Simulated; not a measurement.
# What PBE and r²SCAN cost for Ta3Si2

The system is a crystal of composition Ta3Si2. A run at the r²SCAN level (5 atoms, 12×12×12 k mesh) took 83 s, on 1 thread of an Intel Xeon at 2.5 GHz (Skylake/Cascade Lake).

Cell: 5 atoms, space group I4/mmm, edges of 7.409 Å, angles of 153.3°, 153.3° and 38.1°, 16.42 Å³ per atom. Single points with forces and stress, run with an electronic-structure code. Settings: a 12×12×12 k mesh; no spin polarisation. Each run used 1 thread of an Intel Xeon at 2.5 GHz (Skylake/Cascade Lake).

| Method | Basis | Gap (eV) | Pressure (GPa) | Largest force (eV/Å) | Wall time | Notes |
| --- | --- | --- | --- | --- | --- | --- |
| PBE | PAW, 420 eV | none | 0.0 | 0.005 | 4.9 min | also bands on a path, DOS, Bader charges and populations |
| r²SCAN | PAW, 500 eV | none | −2.8 | 0.033 | 83 s |  |

No cost ratio is given, since the runs differ in settings.

The r²SCAN run was launched with `dft run input.yaml --threads 1 --pin off --max-ram 2560MiB --backend cpu --events-out ev --progress --plain --runs-dir out`.

Each time is the wall time of a single run on a host shared with other jobs, which makes it rough. The program was a development build of December 2026, and later builds may differ in speed. Results belong to these settings; their convergence is not shown here.
